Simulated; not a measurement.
# How long does r²SCAN take for SrTe?

The system is a crystal of composition SrTe. A run at the r²SCAN level (8 atoms, 6×6×2 k mesh) needed 40 s, on 2 threads of an Arm Neoverse V2.

Cell: 8 atoms, space group P6_3mc, edges of 5.624, 5.624 and 13.269 Å, angles of 90°, 90° and 120°, 45.43 Å³ per atom. Single points with forces, stress and bands on a path, computed with an electronic-structure code. Settings: a 6×6×2 k mesh; no spin polarisation. Each run used 2 threads of an Arm Neoverse V2.
- PBE (plane waves to 420 eV with PAW): 18 s; gap 1.99 eV, pressure 0.2 GPa, largest force 0.018 eV/Å
- r²SCAN (plane waves to 500 eV with PAW): 40 s; gap 2.47 eV, pressure 0.0 GPa, largest force 0.004 eV/Å

No ratio is drawn from the two times, since the runs differ in settings.

Starting cell: 8 atoms, space group P6_3mc, edges of 5.557, 5.557 and 12.972 Å, angles of 90°, 90° and 120°, 43.36 Å³ per atom. Relaxation of cell and atoms, computed with an electronic-structure code. Settings: plane waves to 500 eV with PAW; a 6×6×2 k mesh; no spin polarisation. r²SCAN+rVV10 took 97 s on 2 threads of an AMD EPYC 7R13 (Zen 3). Result: relaxed volume 44.38 Å³/atom, gap 2.38 eV.

The r²SCAN run was launched with `dft run input.yaml --threads 2 --pin off --max-ram 3686MiB --backend cpu --events-out ev --progress --plain --runs-dir out`.

Times are wall-clock times, each measured once on a host shared with other jobs, which makes it rough. The program was a development build of December 2026, and later builds may differ in speed. Gaps are read on the k mesh, which can miss the band edges. The results hold for the settings shown, and need not be converged.
